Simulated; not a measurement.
# What PBE and B3LYP cost for In8P7Cl3

In8P7Cl3 has 18 atoms, and is taken here with a charge of +1 and with spin multiplicity 2. A run at the B3LYP-D4/def2-TZVP level (770 basis functions) finished in 39 s, on one NVIDIA H100 GPU and 2 threads of an AMD EPYC 7R13 (Zen 3), building on an earlier run. Every run below took under a minute.

Neighbour distances: In–In 3.06 to 3.51 Å, In–Cl 2.50 to 2.91 Å, In–P 2.38 to 2.64 Å. Single points, computed with an electronic-structure code. Settings: def2-TZVP (770 functions); unrestricted; no search from other starts; density fitting; core potential. Hardware for each run: one NVIDIA H100 GPU and 2 threads of an AMD EPYC 7R13 (Zen 3).
- PBE-D4 (started from an earlier run): 27 s; energy −5290.07104 hartree
- B3LYP-D4 (started from an earlier run): 39 s; energy −5292.33813 hartree
- PBE0-D4: 31 s; energy −5290.32776 hartree

No ratio to PBE-D4 is drawn for B3LYP-D4 or PBE0-D4, because of different settings or a start from an earlier run. A busy host probably lengthened the runs of PBE-D4, B3LYP-D4 and PBE0-D4.

The B3LYP-D4 run was launched with `dft run in.yaml --threads 2 --pin off --events-out ev --progress --plain --max-ram 32768MiB --backend cuda --devices 0, --max-vram 18GiB`.

Times are wall-clock times, each measured once on a shared host, where other jobs can slow it. Other jobs may have used the GPU too. The program was a development build of December 2026, and later builds may differ in speed. The results hold for the settings shown, and need not be converged.
